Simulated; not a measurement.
# How long does r²SCAN take for Ge2SiNH5?

Ge2SiNH5 (SMILES [SiH3][N]1[GeH]=[GeH]1) has 9 atoms, and is taken here as neutral and with spin multiplicity 1. A run at the r²SCAN-D4/def2-SVP level (121 basis functions) needed 1.2 s, on 2 threads of an Intel Xeon 6975P-C (Granite Rapids). Every run below took under ten seconds.

Neighbour distances include: Ge–Ge 2.89 Å, Ge–N 1.84 Å, Si–N 1.75 Å, Ge–H 1.65 to 1.66 Å. Single points, run with an electronic-structure code. Hardware for each run: 2 threads of an Intel Xeon 6975P-C (Granite Rapids).

| Method | Basis | Energy (hartree) | HOMO–LUMO gap (eV) | Wall time | Notes |
| --- | --- | --- | --- | --- | --- |
| r²SCAN-D4 | def2-SVP (121 functions) | −4500.51042 | 2.52 | 1.2 s | no search from other starts |
| HF | STO-3G (55 functions) | −4445.71168 | – | 0.30 s |  |

No ratio is drawn from the two times, since the runs differ in settings.

The r²SCAN-D4/def2-SVP run was launched with `dft run input.yaml --threads 2 --pin off --max-ram 4350MiB --events-out events.jsonl --progress --plain --runs-dir runs`.

Each time is the wall time of a single run on a shared host, where other jobs can slow it. The times of the program are those of a development build of December 2026. Unless noted, its times include a search for a lower state from other starts. The results hold for the settings shown, and need not be converged.
